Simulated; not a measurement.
# Timings for CH2NaOSi: r²SCAN, CCSD(T) and more

CH2NaOSi has 6 atoms, and is taken here with a charge of −1 and with spin multiplicity 1. A run at the CCSD(T)/def2-SVPD level (101 basis functions) took 6.0 s, on 2 threads of an Arm Neoverse V2. Every run below took under ten seconds.

Neighbour distances include: Na–Si 2.73 Å, Si–O 1.64 Å, Si–C 1.85 Å, Na–O 2.17 Å. Single points, computed with an electronic-structure code. Each one ran with 2 threads of an Arm Neoverse V2.
- PBE0 (def2-TZVPD, 173 functions; also forces): 3.9 s; energy −566.05795 hartree, HOMO–LUMO gap 1.67 eV
- MP2 (def2-TZVPPD, 194 functions; 8 frozen orbitals): 3.3 s; energy −565.45971 hartree, correlation energy −0.72956 hartree
- CCSD(T) (def2-SVPD, 101 functions; 8 frozen orbitals): 6.0 s; energy −564.95414 hartree, correlation energy −0.51781 hartree

No ratio to PBE0/def2-TZVPD is drawn for MP2/def2-TZVPPD or CCSD(T)/def2-SVPD, since the runs differ in settings. The highest filled level lies above zero in at least one run, where the extra charge is then held only by the finite basis.

Another geometry was used too. Neighbour distances include: Na–Si 2.64 Å, Si–O 1.57 Å, Si–C 1.85 Å, Na–O 2.16 Å. Single point, run with an electronic-structure code. Settings: def2-SVPD (101 functions); no search from other starts. r²SCAN-D4 took 1.7 s on 2 threads of an Arm Neoverse V2. Result: energy −566.00168 hartree.

The CCSD(T)/def2-SVPD run was launched with `dft run input.yaml --threads 2 --pin off --max-ram 4350MiB --events-out events.jsonl --progress --plain --runs-dir runs`.

Times are wall-clock times, each measured once on a host shared with other jobs, which makes it rough. The program was a development build of December 2026, and later builds may differ in speed. Unless noted, its times include a search for a lower state from other starts. Results belong to these settings; their convergence is not shown here.
